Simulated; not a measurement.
# What PBEsol and r²SCAN cost for GeSi3O8

The system is a periodic cell of composition GeSi3O8. A run at the r²SCAN level (72 atoms, 1×1×1 shifted k mesh) needed 4.6 s, on one NVIDIA GB300 GPU and 8 threads of an Arm Neoverse V2. Every run below took under a minute.

Cell: 72 atoms, space group P2/m, edges of 8.496, 8.522 and 8.188 Å, angles of 90°, 8.23 Å³ per atom. Single point with forces, populations and analysis of states, computed with an electronic-structure code. Settings: plane waves to 500 eV with PAW; a 1×1×1 shifted k mesh; no spin polarisation; symmetry off. r²SCAN took 4.6 s on one NVIDIA GB300 GPU and 8 threads of an Arm Neoverse V2. Result: gap 5.59 eV, largest force 0.136 eV/Å.

Starting cell: 72 atoms, space group P1, edges of 8.505, 8.505 and 8.190 Å, angles of 90°, 8.23 Å³ per atom. Relaxation of the atoms and part of the cell, computed with an electronic-structure code. Further output: populations. Settings: plane waves to 420 eV with PAW; a 1×1×1 shifted k mesh; no spin polarisation; symmetry off. PBEsol took 11 s on one NVIDIA GB300 GPU and 8 threads of an Arm Neoverse V2. Result: relaxed volume 8.23 Å³/atom, gap 4.74 eV.

The r²SCAN run was launched with `dft run in.yaml --threads 8 --pin off --max-ram 118750MiB --runs-dir r --events-out ev --progress --plain --backend cuda --devices 0,`.

Times are wall-clock times, each measured once on a host shared with other jobs, which makes it rough. Other jobs may have used the GPU too. The program was a development build of December 2026, and later builds may differ in speed. Gaps are read on the k mesh, which can miss the band edges. The 1×1×1 mesh is coarse, and a denser one would cost more. The results hold for the settings shown, and need not be converged.
